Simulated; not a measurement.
# How long does r²SCAN take for BaYAgTe3?

The system is a crystal of composition BaYAgTe3. A run at the r²SCAN level (12 atoms, 4×8×4 k mesh) needed 1.9 min, on 1 thread of an Intel Xeon 6975P-C (Granite Rapids). Every run below took under five minutes.

Cell: 12 atoms, space group Pmma, edges of 12.145, 4.332 and 7.905 Å, angles of 90°, 34.66 Å³ per atom. Single points with forces and stress, computed with an electronic-structure code. Settings: a 4×8×4 k mesh; no spin polarisation. Each run used 1 thread of an Intel Xeon 6975P-C (Granite Rapids).
- PBE (plane waves to 420 eV with PAW; also bands on a path, DOS and populations): 4.1 min; no gap, pressure 0.0 GPa, largest force 0.004 eV/Å
- r²SCAN (plane waves to 500 eV with PAW): 1.9 min; no gap, pressure −0.3 GPa, largest force 0.112 eV/Å

No cost ratio is given, since the runs differ in settings.

The r²SCAN run was launched with `dft run input.yaml --threads 1 --pin off --max-ram 2560MiB --backend cpu --events-out ev --progress --plain --runs-dir out`.

Each time is the wall time of a single run on a host shared with other jobs, which makes it rough. The program was a development build of December 2026, and later builds may differ in speed. Results belong to these settings; their convergence is not shown here.
